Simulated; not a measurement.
# Ba2PbO4 at 2 levels of theory: results, times and hardware

The system is a crystal of composition Ba2PbO4. A relaxation of cell and atoms at the r²SCAN level (7 atoms, 10×10×10 k mesh) needed 4.5 min, on 1 thread of an Intel Xeon Platinum 8488C (Sapphire Rapids). Every run below took under five minutes.

Starting cell: 7 atoms, space group I4/mmm, edges of 7.343 Å, angles of 145.3°, 145.3° and 49.9°, 18.28 Å³ per atom. Relaxations of cell and atoms, computed with an electronic-structure code. Settings: a 10×10×10 k mesh; no spin polarisation.
- PBE (plane waves to 420 eV with PAW): 1.9 min on 1 thread of an Intel Xeon at 2.7 GHz; relaxed volume 18.27 Å³/atom, gap 1.30 eV
- r²SCAN (plane waves to 500 eV with PAW): 4.5 min on 1 thread of an Intel Xeon Platinum 8488C (Sapphire Rapids); relaxed volume 17.75 Å³/atom, gap 1.75 eV

No cost ratio is given, since the runs differ in hardware and settings.

The r²SCAN run was launched with `dft run input.yaml --threads 1 --pin off --max-ram 2560MiB --backend cpu --events-out ev --progress --plain --runs-dir out`.

Times are wall-clock times, each measured once on a host shared with other jobs, which makes it rough. The program was a development build of December 2026, and later builds may differ in speed. Gaps are read on the k mesh, which can miss the band edges. Results belong to these settings; their convergence is not shown here.
